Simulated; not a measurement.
# How long does CCSD(T) take for C4H16O4SiSn?

C4H16O4SiSn has 26 atoms, and is taken here as neutral and with spin multiplicity 1. A run at the CCSD(T)/def2-TZVP level (414 basis functions) took 37 s, on one NVIDIA H100 GPU and 4 threads of an AMD EPYC 7R13 (Zen 3).

Neighbour distances: Sn–C 2.15 to 2.16 Å, Si–O 1.65 to 1.66 Å, O–H 0.96 Å, C–H 1.10 Å. No bond of normal length joins C4H12Sn and SiH4O4, which come within 2.11 Å. Single points, computed with an electronic-structure code. Settings: core potential. Each run used one NVIDIA H100 GPU and 4 threads of an AMD EPYC 7R13 (Zen 3).

| Method | Basis | Energy (hartree) | Dipole (D) | Wall time | Notes |
| --- | --- | --- | --- | --- | --- |
| LDA | def2-TZVPP | −961.99567 | 0.39 | 3.0 s | also forces |
| PBE-D4 | def2-TZVPP | −966.49788 | 0.35 | 3.2 s | also forces |
| B97M-V | def2-TZVPP | −967.03006 | 0.34 | 5.0 s | also forces |
| r²SCAN-D4 | def2-TZVPP | −967.00702 | 0.35 | 2.8 s | also forces |
| B3LYP-D4 | def2-TZVPP | −967.33354 | 0.34 | 3.1 s | also forces |
| PBE0-D4 | def2-TZVPP | −966.56828 | 0.35 | 3.0 s | also forces |
| ωB97M-V | def2-TZVPP | −966.93562 | 0.34 | 4.5 s | also forces |
| B2PLYP | def2-TZVPP | −966.51426 | – | 3.8 s |  |
| MP2 | def2-TZVPP | −965.11812 | – | 2.4 s |  |
| CCSD(T) | def2-TZVP (414 functions) | −965.20014 | – | 37 s |  |

No ratio to PBE-D4/def2-TZVPP is drawn for the higher levels, because of different settings or a GPU on a shared host.

Each time is the wall time of a single run on a shared host, where other jobs can slow it. Other jobs may have used the GPU too. The program was a development build of December 2026, and later builds may differ in speed. Unless noted, its times include a search for a lower state from other starts. Results belong to these settings; their convergence is not shown here.
